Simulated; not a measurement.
# LuB2C: results and run times by method

The system is a crystal of composition LuB2C. A run at the r²SCAN level (16 atoms, 5×5×9 k mesh) needed 3.1 min, on 1 thread of an Arm Neoverse V1. Every run below took under five minutes.

Cell: 16 atoms, space group Pbam, edges of 6.655, 6.773 and 3.577 Å, angles of 90°, 10.08 Å³ per atom. Single points with forces and stress, run with an electronic-structure code. Settings: no spin polarisation.
- PBE (plane waves to 420 eV with PAW; 4×4×6 mesh): 40 s on 1 thread of an Arm Neoverse V2; no gap, pressure 1.4 GPa, largest force 0.117 eV/Å
- r²SCAN (plane waves to 500 eV with PAW; 5×5×9 mesh; also populations, fields on a grid and field gradients): 3.1 min on 1 thread of an Arm Neoverse V1; no gap, pressure 0.1 GPa, largest force 0.051 eV/Å

No cost ratio is given, since the runs differ in hardware and settings.

The r²SCAN run was launched with `dft run input.yaml --threads 1 --pin off --max-ram 2560MiB --backend cpu --events-out ev --progress --plain --runs-dir out`.

Each time is the wall time of a single run on a host shared with other jobs, which makes it rough. The program was a development build of December 2026, and later builds may differ in speed. Results belong to these settings; their convergence is not shown here.
